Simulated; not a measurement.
C3H3 at 2 levels of theory: results, times and hardware

C3H3 (SMILES [CH]1C=C1) has 6 atoms, and is taken here as neutral and with spin multiplicity 4, which need not be its ground state. A run at the HSE06/d-aug-cc-pVDZ level (135 basis functions) finished in 32 s, on 1 thread of an Arm Neoverse V1. Every run below took under a minute.

Neighbour distances: C–C 1.31 to 1.45 Å, C–H 1.08 to 1.09 Å. Single points, run with an electronic-structure code. Settings: unrestricted.

Method   Basis                          Energy (hartree)  Wall time  Hardware
HSE06    d-aug-cc-pVDZ (135 functions)  −115.61526        32 s       1 thread, Arm Neoverse V1
LC-ωPBE  cc-pVDZ (57 functions)         −115.67675        3.0 s      4 threads, Arm Neoverse V1

No ratio is drawn from the two times, since the runs differ in hardware and settings.

The HSE06/d-aug-cc-pVDZ run was launched with:
    dft run run.yaml --threads 1 --pin off --max-ram 3480MiB --events-out events.jsonl --progress --plain --runs-dir runs

Each time is the wall time of a single run on a shared host, where other jobs can slow it. The times of the program are those of a development build of December 2026. Unless noted, its times include a search for a lower state from other starts. The results hold for the settings shown, and need not be converged.
